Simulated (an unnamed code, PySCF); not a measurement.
# How long does CCSD(T) take for C2H7F3GeSi?

C2H7F3GeSi (SMILES FC(F)(F)[CH2][GeH2][SiH3]) has 14 atoms, and is taken here as neutral and with spin multiplicity 1. A run at the CCSD(T)/def2-SVP level (155 basis functions) took 77 s in the unnamed code, on 2 threads of an Intel Xeon at 2.7 GHz.

Neighbour distances include: Ge–Si 2.40 Å, Ge–C 2.00 Å, C–F 1.35 Å, C–C 1.50 Å. Single points, computed with the unnamed code. Each one ran with 2 threads of an Intel Xeon at 2.7 GHz.
- MP2 (def2-TZVPP, 343 functions; 19 frozen orbitals): 20 s; energy −2744.08225 hartree, correlation energy −1.46406 hartree
- CCSD(T) (def2-SVP, 155 functions; 19 frozen orbitals): 77 s; energy −2743.02919 hartree, correlation energy −1.23907 hartree

No cost ratio is given, since the runs differ in settings.

Another geometry was used too. Neighbour distances include: Ge–Si 2.38 Å, Ge–C 1.98 Å, C–F 1.34 Å, C–C 1.50 Å. TDDFT calculation with polarisability, computed with PySCF 2.14.0 (with in-house routines). Settings: def2-SVPD (227 functions); density fitting; continuum solvent, acetonitrile; PBE0 (6 singlets). Result: lowest singlet excitation 7.26 eV, HOMO–LUMO gap 8.37 eV.

Another geometry was used too. Neighbour distances include: Ge–Si 2.35 Å, Ge–C 2.00 Å, C–F 1.34 to 1.35 Å, C–C 1.49 Å. Single point, run with the unnamed code. Settings: def2-SVP (155 functions); no search from other starts. r²SCAN-D4 took 3.6 s on 2 threads of an Intel Xeon at 2.7 GHz. Result: energy −2745.61587 hartree.

The CCSD(T)/def2-SVP run was launched with `dft run input.yaml --threads 2 --pin off --max-ram 5220MiB --events-out events.jsonl --progress --plain --runs-dir runs`.

Times are wall-clock times, each measured once on a shared host, where other jobs can slow it. The unnamed code was a development build of December 2026, and later builds may differ in speed. Unless noted, its times include a search for a lower state from other starts. Results belong to these settings; their convergence is not shown here.
